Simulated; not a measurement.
# The cost of calculations on MoH3O3Cl2F

MoH3O3Cl2F (SMILES [OH][Mo]([OH])([OH])([F])([Cl])[Cl]) has 10 atoms, and is taken here as neutral and with spin multiplicity 1. A run at the CCSD(T)/def2-SVP level (138 basis functions) finished in 36 s, on 4 threads of an Arm Neoverse V2. Every run below took under a minute.

Neighbour distances: Mo–Cl 2.33 to 2.36 Å, Mo–F 1.87 Å, Mo–O 1.84 to 1.85 Å, O–H 0.96 to 0.97 Å. Single points, run with an electronic-structure code. Settings: core potential. Each one ran with 4 threads of an Arm Neoverse V2.

| Method | Basis | Energy (hartree) | Correlation energy (hartree) | HOMO–LUMO gap (eV) | Dipole (D) | Wall time | Notes |
| --- | --- | --- | --- | --- | --- | --- | --- |
| LDA | def2-TZVPP (306 functions) | −1311.02755 | – | 2.05 | – | 2.2 s |  |
| revPBE-D4 | def2-TZVPP (306 functions) | −1316.14073 | – | 2.08 | – | 3.6 s |  |
| B97M-V | def2-TZVPP (306 functions) | −1315.98515 | – | 2.38 | – | 15 s |  |
| r²SCAN-D4 | def2-TZVPP (306 functions) | −1316.16851 | – | 2.31 | 2.76 | 8.5 s | also forces |
| HSE06-D4 | def2-TZVPP (306 functions) | −1315.62775 | – | 3.18 | – | 7.0 s |  |
| PBE0-D4 | def2-TZVPP (306 functions) | −1315.65758 | – | 3.95 | – | 6.0 s |  |
| r²SCANh-D4 | def2-TZVPP (306 functions) | −1316.10582 | – | 3.03 | – | 9.5 s |  |
| PBE-QIDH | def2-TZVPP (306 functions) | −1315.37055 | – | – | – | 12 s | 14 frozen orbitals |
| MP2 | def2-TZVPP (306 functions) | −1314.54951 | −1.99553 | – | – | 7.0 s | 14 frozen orbitals |
| RPA@PBE | def2-TZVPP (306 functions) | −1315.36322 | −2.94601 | – | – | 18 s | 14 frozen orbitals |
| CCSD(T) | def2-SVP (138 functions) | −1313.31008 | −1.52920 | – | – | 36 s | 14 frozen orbitals |

At the same numerical settings on the same kind of machine, PBE-QIDH/def2-TZVPP took about 5.5 times as long as LDA/def2-TZVPP, MP2/def2-TZVPP about 3.2 times and RPA@PBE/def2-TZVPP about 8.2 times. No ratio to LDA/def2-TZVPP is drawn for r²SCAN-D4/def2-TZVPP or CCSD(T)/def2-SVP, since the runs differ in settings.

The CCSD(T)/def2-SVP run was launched with `dft run in.yaml --threads 4 --pin off --events-out ev --progress --plain --max-ram 11315MiB`.

Times are wall-clock times, each measured once on a shared host, where other jobs can slow it. The times of the program are those of a development build of December 2026. Unless noted, its times include a search for a lower state from other starts. Results belong to these settings; their convergence is not shown here.
